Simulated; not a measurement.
# The cost of calculations on Zn5S3O2

The system is a crystal of composition Zn5S3O2. A run at the r²SCAN level (10 atoms, 10×10×10 k mesh) took 4.6 min, on 4 threads of an Intel Xeon 6975P-C (Granite Rapids).

Cell: 10 atoms, space group Imm2, edges of 9.605 Å, angles of 158.2°, 37.7° and 149.6°, 16.63 Å³ per atom. Single points with forces and stress, computed with an electronic-structure code. Settings: no spin polarisation. Hardware for each run: 4 threads of an Intel Xeon 6975P-C (Granite Rapids).

| Method | Basis | k mesh | Gap (eV) | Pressure (GPa) | Largest force (eV/Å) | Wall time | Notes |
| --- | --- | --- | --- | --- | --- | --- | --- |
| PBE | PAW, 420 eV | 6×6×6 | 0.69 | 0.0 | 0.003 | 7.7 s |  |
| r²SCAN | PAW, 500 eV | 10×10×10 | 1.13 | −3.3 | 0.123 | 4.6 min | also bands on a path, DOS, Bader charges, populations and fields on a grid |

No cost ratio is given, since the runs differ in settings.

The r²SCAN run was launched with `dft run input.yaml --threads 4 --pin off --max-ram 8192MiB --backend cpu --events-out ev --progress --plain --runs-dir out`.

Times are wall-clock times, each measured once on a host shared with other jobs, which makes it rough. The times of the program are those of a development build of December 2026. Gaps are read on the k mesh, which can miss the band edges. The results hold for the settings shown, and need not be converged.
